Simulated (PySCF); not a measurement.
# C5H9NO: results and run times by method

C5H9NO (SMILES CCC=CC(N)=O) has 16 atoms, and is taken here as neutral and with spin multiplicity 1. An NMR calculation at the PBE0/pcSseg-1 level (164 basis functions) finished in 28 s in PySCF, on 1 thread of an Arm Neoverse N1. Every run below took under five minutes.

Neighbour distances include: C–O 1.22 Å, C–N 1.36 Å, C–C 1.34 to 1.53 Å, N–H 1.01 Å. TDDFT calculation with polarisability, computed with PySCF 2.14.0 (with in-house routines). Settings: def2-SVPD (215 functions); density fitting; continuum solvent, dichloromethane. CAM-B3LYP (6 singlets) took 62 s on 1 thread of an Arm Neoverse N1. Result: lowest singlet excitation 5.22 eV, HOMO–LUMO gap 9.11 eV.

The geometry is the same as above. NMR calculation, run with PySCF 2.14.0 (with in-house routines). Settings: pcSseg-1 (164 functions); density fitting; continuum solvent, dichloromethane. PBE0 took 28 s on 1 thread of an Arm Neoverse N1. Result: mean C shielding 84.4 ppm, mean H shielding 27.83 ppm, HOMO–LUMO gap 6.75 eV.

Times are wall-clock times, each measured once on a host shared with other jobs, which makes it rough. Results belong to these settings; their convergence is not shown here.
